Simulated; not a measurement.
# C2H8N: results and run times by method

C2H8N (SMILES CC[NH3+]) has 11 atoms, and is taken here with a charge of +1 and with spin multiplicity 1. A run at the CCSD(T)/def2-TZVPP level (205 basis functions) needed 65 s, on 2 threads of an Arm Neoverse V1.

Neighbour distances: C–N 1.51 Å, C–C 1.51 Å, N–H 1.02 Å, C–H 1.09 Å. Single points, computed with an electronic-structure code. Settings: def2-TZVPP (205 functions). Each one ran with 2 threads of an Arm Neoverse V1.
- PBE-D4: 2.1 s; energy −135.40531 hartree
- r²SCAN-D4: 4.3 s; energy −135.50506 hartree
- B3LYP-D4: 3.1 s; energy −135.60449 hartree
- PBE0-D4: 2.9 s; energy −135.42857 hartree, HOMO–LUMO gap 10.28 eV
- ωB97M-V: 9.0 s; energy −135.50642 hartree
- CCSD(T) (3 frozen orbitals): 65 s; energy −135.30561 hartree, correlation energy −0.62790 hartree

On like hardware and at like settings, r²SCAN-D4 took about 2.1 times as long as PBE-D4, ωB97M-V about 4.4 times and CCSD(T) about 31 times.

The CCSD(T) run was launched with `dft run in.yaml --threads 2 --pin off --events-out ev --progress --plain --max-ram 4352MiB`.

Times are wall-clock times, each measured once on a shared host, where other jobs can slow it. The times of the program are those of a development build of December 2026. Unless noted, its times include a search for a lower state from other starts. Results belong to these settings; their convergence is not shown here.
